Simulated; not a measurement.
What PBE and RPA@PBE cost for C12H24Br3MnO3

C12H24Br3MnO3 has 43 atoms, and is taken here as neutral and with spin multiplicity 5, which need not be its ground state. A run at the RPA@PBE/def2-SVP level (457 basis functions) took 12 s, on one NVIDIA H100 GPU and 2 threads of an AMD EPYC 7R13 (Zen 3), building on an earlier run. Every run below took under a minute.

Neighbour distances include: Mn–Br 2.38 to 2.49 Å, Mn–O 2.08 to 2.34 Å, C–O 1.44 to 1.47 Å, C–C 1.52 to 1.53 Å. Single points, run with an electronic-structure code. Settings: unrestricted. Hardware for each run: one NVIDIA H100 GPU and 2 threads of an AMD EPYC 7R13 (Zen 3).

Method     Basis                        Energy (hartree)  Correlation energy (hartree)  Dipole (D)  Wall time  Notes
PBE-D4     def2-SVP (457 functions)     −9567.21793       –                             –           18 s       density fitting; started from an earlier run
r²SCAN-D4  def2-TZVP (798 functions)    −9570.87226       –                             –           13 s       no search from other starts; density fitting; started from an earlier run
HF         def2-mTZVPP (561 functions)  −9560.38991       –                             10.69       53 s       density fitting; also forces
B3LYP-D4   6-31G (291 functions)        −9569.80872       –                             –           8.0 s      no search from other starts
PBE0-D4    def2-SVP (457 functions)     −9567.58726       –                             –           6.5 s      no search from other starts; density fitting; started from an earlier run
B2GP-PLYP  6-31G* (388 functions)       −9567.09226       –                             –           32 s       47 frozen orbitals; no search from other starts; also forces
MP2        def2-SVP (457 functions)     −9561.80201       −3.21941                      –           11 s       47 frozen orbitals; no search from other starts; started from an earlier run
RPA@PBE    def2-SVP (457 functions)     −9563.46220       −5.15489                      –           12 s       47 frozen orbitals; no search from other starts; started from an earlier run

No ratio to PBE-D4/def2-SVP is drawn for the higher levels, since the runs differ in settings. ⟨S²⟩ of the unrestricted determinant reaches 6.85, against 6.00 for a pure spin state.

The RPA@PBE/def2-SVP run was launched with:
    dft run in.yaml --threads 2 --pin off --events-out ev --progress --plain --max-ram 22528MiB --backend cuda --devices 0, --max-vram 18GiB

Times are wall-clock times, each measured once on a shared host, where other jobs can slow it. Other jobs may have used the GPU too. The program was a development build of December 2026, and later builds may differ in speed. Unless noted, its times include a search for a lower state from other starts. The results hold for the settings shown, and need not be converged.
